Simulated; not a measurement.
# GaGeH5OF: results and run times by method

GaGeH5OF (SMILES [OH2+][GeH2][GaH][F]) has 9 atoms, and is taken here with a charge of +1 and with spin multiplicity 1. A run at the r²SCAN-D4/def2-SVP level (117 basis functions) finished in 1.1 s, on 2 threads of an Intel Xeon 6975P-C (Granite Rapids). Every run below took under ten seconds.

Neighbour distances include: Ga–Ge 2.57 Å, Ga–F 1.77 Å, Ge–O 2.12 Å, Ge–H 1.54 to 1.55 Å. Single points, run with an electronic-structure code. Each run used 2 threads of an Intel Xeon 6975P-C (Granite Rapids).
- r²SCAN-D4 (def2-SVP, 117 functions; no search from other starts): 1.1 s; energy −4178.97524 hartree, HOMO–LUMO gap 4.92 eV
- HF (STO-3G, 51 functions): 0.26 s; energy −4127.27584 hartree

No cost ratio is given, since the runs differ in settings.

The r²SCAN-D4/def2-SVP run was launched with `dft run input.yaml --threads 2 --pin off --max-ram 4350MiB --events-out events.jsonl --progress --plain --runs-dir runs`.

Each time is the wall time of a single run on a shared host, where other jobs can slow it. The program was a development build of December 2026, and later builds may differ in speed. Unless noted, its times include a search for a lower state from other starts. The results hold for the settings shown, and need not be converged.
